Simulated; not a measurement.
# The cost of calculations on In63GaP64

The system is a supercell of composition In63GaP64 with a charge of +1 per cell. A run at the HSE06 level (128 atoms, 1×1×1 shifted k mesh) finished in 7.3 min, on one NVIDIA H100 GPU and 4 threads of an AMD EPYC 7R13 (Zen 3), building on an earlier run. Every run below took under ten minutes.

Cell: 128 atoms, edges of 16.711 Å, angles of 60°, 25.78 Å³ per atom. Single points with forces, computed with an electronic-structure code. Settings: spin-polarised; total moment held. Each run used one NVIDIA H100 GPU and 4 threads of an AMD EPYC 7R13 (Zen 3).
- PBE (plane waves to 420 eV with PAW (an earlier set); 2×2×2 shifted mesh; started from an earlier run; also populations, field gradients and analysis of states): 2.3 min; no gap, largest force 0.045 eV/Å, net moment 1.00 μB
- r²SCAN (plane waves to 500 eV with PAW (an earlier set); 2×2×2 shifted mesh): 65 s; no gap, largest force 0.050 eV/Å, net moment 1.00 μB
- HSE06 (plane waves to 420 eV with PAW (an earlier set); 1×1×1 shifted mesh; started from an earlier run; also populations, field gradients and analysis of states): 7.3 min; largest force 0.073 eV/Å

No ratio to PBE is drawn for r²SCAN or HSE06, since the runs differ in settings. At one k point in this cell, the results of HSE06 may be off.

Times are wall-clock times, each measured once on a shared host, where other jobs can slow it. Other jobs may have used the GPU too. The times of the program are those of a development build of December 2026. With spin, its times can include a search for a lower state. Results belong to these settings; their convergence is not shown here.
